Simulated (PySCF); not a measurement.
# C4H8FNSi2 at 3 levels of theory: results, times and hardware

C4H8FNSi2 (SMILES CC1[SiH2]C(F)[SiH]1C#N) has 16 atoms, and is taken here as neutral and with spin multiplicity 1. A TDDFT calculation at the PBE0/def2-SVPD level (235 basis functions) finished in 56 s in PySCF, on 1 thread of an Arm Neoverse V1.

Neighbour distances include: Si–C 1.86 to 1.94 Å, C–F 1.39 Å, C–N 1.15 Å, C–C 1.53 Å. TDDFT calculations with polarisability, run with PySCF 2.14.0 (with in-house routines). Settings: def2-SVPD (235 functions); density fitting. Hardware for each run: 1 thread of an Arm Neoverse V1.
- HCTH407 (3 singlets and 2 triplets): 52 s; lowest singlet excitation 4.93 eV, HOMO–LUMO gap 4.79 eV
- PW91 (1 singlet and 5 triplets): 52 s; lowest singlet excitation 4.82 eV, HOMO–LUMO gap 4.68 eV
- PBE0 (6 singlets and 2 triplets; also fields on a grid): 56 s; lowest singlet excitation 5.58 eV, HOMO–LUMO gap 6.87 eV

No ratio to HCTH407 is drawn for PBE0, since the runs differ in settings.

Each time is the wall time of a single run on a shared host, where other jobs can slow it. Results belong to these settings; their convergence is not shown here.
